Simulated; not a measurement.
The cost of calculations on CH6Cl2GeSi

CH6Cl2GeSi has 11 atoms, and is taken here with a charge of +1 and with spin multiplicity 2. A run at the CCSD(T)/def2-TZVPP level (289 basis functions) took 48 s, on one NVIDIA H100 GPU and 2 threads of an AMD EPYC 7R13 (Zen 3).

Neighbour distances include: Ge–Cl 2.16 Å, Ge–Si 2.38 Å, Ge–C 1.94 Å, Si–H 1.48 to 1.49 Å. Single points, computed with an electronic-structure code. Settings: unrestricted. Each one ran with one NVIDIA H100 GPU and 2 threads of an AMD EPYC 7R13 (Zen 3).

Method     Basis                       Energy (hartree)  Correlation energy (hartree)  Wall time  Notes
PBE-D4     def2-TZVPP (289 functions)  −3327.52789       –                             18 s
r²SCAN-D4  def2-TZVPP (289 functions)  −3328.29807       –                             14 s
B3LYP-D4   def2-TZVPP (289 functions)  −3328.52896       –                             15 s
PBE0-D4    def2-TZVPP (289 functions)  −3327.68127       –                             15 s
ωB97M-V    def2-TZVPP (289 functions)  −3328.18478       –                             29 s
B2PLYP     def2-TZVPP (289 functions)  −3327.61551       –                             28 s       25 frozen orbitals
MP2        def2-QZVPP (536 functions)  −3325.77918       −1.23532                      20 s       25 frozen orbitals
CCSD(T)    def2-TZVPP (289 functions)  −3325.48949       −1.02404                      48 s       25 frozen orbitals

No ratio to PBE-D4/def2-TZVPP is drawn for the higher levels, because of different settings or searches for a lower state.

The CCSD(T)/def2-TZVPP run was launched with:
    dft run in.yaml --threads 2 --pin off --events-out ev --progress --plain --max-ram 32768MiB --backend cuda --devices 0, --max-vram 18GiB

Times are wall-clock times, each measured once on a shared host, where other jobs can slow it. Other jobs may have used the GPU too. The times of the program are those of a development build of December 2026. Unless noted, its times include a search for a lower state from other starts. Results belong to these settings; their convergence is not shown here.
